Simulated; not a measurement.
# CHAlCaFO at 2 levels of theory: results, times and hardware

CHAlCaFO has 6 atoms, and is taken here with a charge of −1 and with spin multiplicity 1. A run at the r²SCAN-D4/def2-SVPD level (125 basis functions) needed 3.3 s, on 2 threads of an Arm Neoverse V1. Every run below took under ten seconds.

Neighbour distances include: Ca–Al 2.86 Å, Ca–F 1.89 Å, Ca–C 2.35 Å, Al–O 1.60 Å. Single points, computed with an electronic-structure code. Hardware for each run: 2 threads of an Arm Neoverse V1.

| Method | Basis | Energy (hartree) | Wall time | Notes |
| --- | --- | --- | --- | --- |
| r²SCAN-D4 | def2-SVPD (125 functions) | −1133.38261 | 3.3 s | no search from other starts |
| HF | STO-3G (38 functions) | −1118.42420 | 0.20 s |  |

No cost ratio is given, since the runs differ in settings.

The r²SCAN-D4/def2-SVPD run was launched with `dft run input.yaml --threads 2 --pin off --max-ram 4350MiB --events-out events.jsonl --progress --plain --runs-dir runs`.

Times are wall-clock times, each measured once on a host shared with other jobs, which makes it rough. The times of the program are those of a development build of December 2026. Unless noted, its times include a search for a lower state from other starts. Results belong to these settings; their convergence is not shown here.
